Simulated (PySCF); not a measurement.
# Timings for C4H5F3O2: OPBE, ωB97X and more

C4H5F3O2 has 14 atoms, and is taken here as neutral and with spin multiplicity 1. A run at the ωB97X-D3(BJ)/ma-def2-TZVP level (345 basis functions) took 39 s in PySCF, on 1 thread of an Intel Xeon Platinum 8488C (Sapphire Rapids).

Neighbour distances: C–F 1.31 to 1.34 Å, C–O 1.25 to 1.45 Å, C–C 1.49 to 1.53 Å, C–H 1.10 Å. Single points, computed with PySCF 2.14.0 (with in-house routines). Settings: density fitting. Each run used 1 thread of an Intel Xeon Platinum 8488C (Sapphire Rapids).
- OPBE (pcseg-1, 151 functions): 19 s; energy −604.97924 hartree, HOMO–LUMO gap 5.05 eV, dipole 2.71 D
- TPSSh-D3(BJ) (def2-SVP, 151 functions): 7.3 s; energy −604.97127 hartree, HOMO–LUMO gap 6.32 eV, dipole 2.68 D
- ωB97X-D3(BJ) (ma-def2-TZVP, 345 functions): 39 s; energy −605.79295 hartree, HOMO–LUMO gap 11.21 eV, dipole 2.95 D

No ratio to OPBE/pcseg-1 is drawn for TPSSh-D3(BJ)/def2-SVP or ωB97X-D3(BJ)/ma-def2-TZVP, since the runs differ in settings.

Times are wall-clock times, each measured once on a host shared with other jobs, which makes it rough. Results belong to these settings; their convergence is not shown here.
